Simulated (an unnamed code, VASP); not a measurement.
# The cost of calculations on AuCl

The system is a crystal of composition AuCl. A run at the HSE06 level (2 atoms, 3×3×3 k mesh) needed 57 s in VASP, with 1 MPI rank on an AMD EPYC 7R13 (Zen 3).

Cell: 2 atoms, space group Fm-3m, edges of 3.940 Å, angles of 60°, 21.62 Å³ per atom. Single point, computed with VASP 6.6.1. Settings: plane waves to 400 eV with PAW (Au, Cl); a 3×3×3 k mesh; no spin polarisation. HSE06 took 57 s with 1 MPI rank on an AMD EPYC 7R13 (Zen 3). Result: gap 0.66 eV, pressure 0.5 GPa.

The time of HSE06 includes a first step with PBE, which took 3.0 s. A busy host probably lengthened the run of HSE06.

Starting cell: 2 atoms, space group Fm-3m, edges of 3.759 Å, angles of 60°, 18.78 Å³ per atom. Relaxation of cell and atoms, computed with the unnamed code. Settings: plane waves to 420 eV with PAW; a 14×14×14 k mesh; no spin polarisation; PBEsol. Result: relaxed volume 20.12 Å³/atom, no gap.

Each step of the HSE06 run was launched with `mpirun -np 1 vasp_std > vasp.out`.

Times are wall-clock times, each measured once on a host shared with other jobs, which makes it rough. Gaps are read on the k mesh, which can miss the band edges. Results belong to these settings; their convergence is not shown here.
